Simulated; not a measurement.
YHO: results and run times by method

YHO has 3 atoms, and is taken here as neutral and with spin multiplicity 1. A run at the CCSDT(Q)/def2-TZVPP level (101 basis functions) took 25 s, on one NVIDIA H100 GPU and 2 threads of an AMD EPYC 7R13 (Zen 3).

Neighbour distances: Y–O 1.98 Å, O–H 0.95 Å. Single points, run with an electronic-structure code. Settings: def2-TZVPP (101 functions); unrestricted; core potential.

Method    Energy (hartree)  Correlation energy (hartree)  Wall time  Hardware                                            Notes
BLYP      −114.15854        –                             16 s       1 thread, AMD EPYC 7R13 (Zen 3)
PBE       −114.11827        –                             16 s       1 thread, AMD EPYC 7R13 (Zen 3)
r²SCAN    −114.16626        –                             19 s       1 thread, AMD EPYC 7R13 (Zen 3)
HF        −113.39816        –                             3.2 s      1 thread, AMD EPYC 7R13 (Zen 3)
B3LYP     −114.21355        –                             6.0 s      1 thread, AMD EPYC 7R13 (Zen 3)
PBE0      −114.09941        –                             8.5 s      1 thread, AMD EPYC 7R13 (Zen 3)
ωB97M-V   −114.10038        –                             23 s       1 thread, AMD EPYC 7R13 (Zen 3)
B2PLYP    −114.01158        –                             13 s       1 thread, AMD EPYC 7R13 (Zen 3)                     5 frozen orbitals
RPA@PBE   −113.85717        −0.48868                      21 s       1 thread, AMD EPYC 7R13 (Zen 3)                     5 frozen orbitals
CCSD(T)   −113.71502        −0.31686                      9.5 s      1 × NVIDIA H100 + 2 threads, AMD EPYC 7R13 (Zen 3)  5 frozen orbitals
CCSDT(Q)  −113.71584        −0.31768                      25 s       1 × NVIDIA H100 + 2 threads, AMD EPYC 7R13 (Zen 3)  5 frozen orbitals

No ratio to PBE is drawn for the higher levels, because of different hardware or searches for a lower state. ⟨S²⟩ of the unrestricted determinant reaches 0.49, against 0.00 for a pure spin state. CCSDT(Q) lies 0.82 millihartree below CCSD(T). The T1 diagnostic reaches 0.095, so coupled cluster is less dependable here than usual.

The CCSDT(Q) run was launched with:
    dft run in.yaml --threads 2 --pin off --events-out ev --progress --plain --max-ram 24576MiB --backend cuda --devices 0, --max-vram 18GiB

Times are wall-clock times, each measured once on a host shared with other jobs, which makes it rough. Other jobs may have used the GPU too. The program was a development build of December 2026, and later builds may differ in speed. Unless noted, its times include a search for a lower state from other starts. Results belong to these settings; their convergence is not shown here.
